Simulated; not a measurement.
# Timings for C6H10FN: HF and r²SCAN

C6H10FN (SMILES CC1=CCNC1CF) has 18 atoms, and is taken here as neutral and with spin multiplicity 1. A run at the r²SCAN-D4/def2-SVP level (162 basis functions) took 2.4 s, on 4 threads of an Arm Neoverse V1. Every run below took under ten seconds.

Neighbour distances include: C–F 1.38 Å, C–N 1.45 to 1.46 Å, C–C 1.33 to 1.54 Å, N–H 1.01 Å. Single points, run with an electronic-structure code. Each run used 4 threads of an Arm Neoverse V1.

| Method | Basis | Energy (hartree) | Wall time | Notes |
| --- | --- | --- | --- | --- |
| r²SCAN-D4 | def2-SVP (162 functions) | −388.71344 | 2.4 s | no search from other starts |
| HF | STO-3G (50 functions) | −382.01273 | 0.24 s |  |

No cost ratio is given, since the runs differ in settings.

The r²SCAN-D4/def2-SVP run was launched with `dft run input.yaml --threads 4 --pin off --max-ram 7830MiB --events-out events.jsonl --progress --plain --runs-dir runs`.

Times are wall-clock times, each measured once on a host shared with other jobs, which makes it rough. The times of the program are those of a development build of December 2026. Unless noted, its times include a search for a lower state from other starts. Results belong to these settings; their convergence is not shown here.
